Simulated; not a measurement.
# C2H6MoO3: results and run times by method

C2H6MoO3 has 12 atoms, and is taken here as neutral and with spin multiplicity 3, which need not be its ground state. A run at the r²SCAN-D4/def2-SVP level (131 basis functions) took 7.2 s, on 2 threads of an Arm Neoverse V1. Every run below took under a minute.

Neighbour distances: Mo–O 1.64 to 1.73 Å, C–O 1.39 Å, C–H 1.07 to 1.10 Å. No bond of normal length joins CH3MoO3 and CH3, which come within 3.11 Å. Single points, run with an electronic-structure code. Settings: unrestricted. Each run used 2 threads of an Arm Neoverse V1.
- r²SCAN-D4 (def2-SVP, 131 functions; no search from other starts; core potential): 7.2 s; energy −373.33058 hartree
- HF (STO-3G, 58 functions): 16 s; energy −4235.81671 hartree

No cost ratio is given, since the runs differ in settings. ⟨S²⟩ of the unrestricted determinant reaches 2.76, against 2.00 for a pure spin state.

The r²SCAN-D4/def2-SVP run was launched with `dft run input.yaml --threads 2 --pin off --max-ram 6090MiB --events-out events.jsonl --progress --plain --runs-dir runs`.

Each time is the wall time of a single run on a host shared with other jobs, which makes it rough. The times of the program are those of a development build of December 2026. Unless noted, its times include a search for a lower state from other starts. Results belong to these settings; their convergence is not shown here.
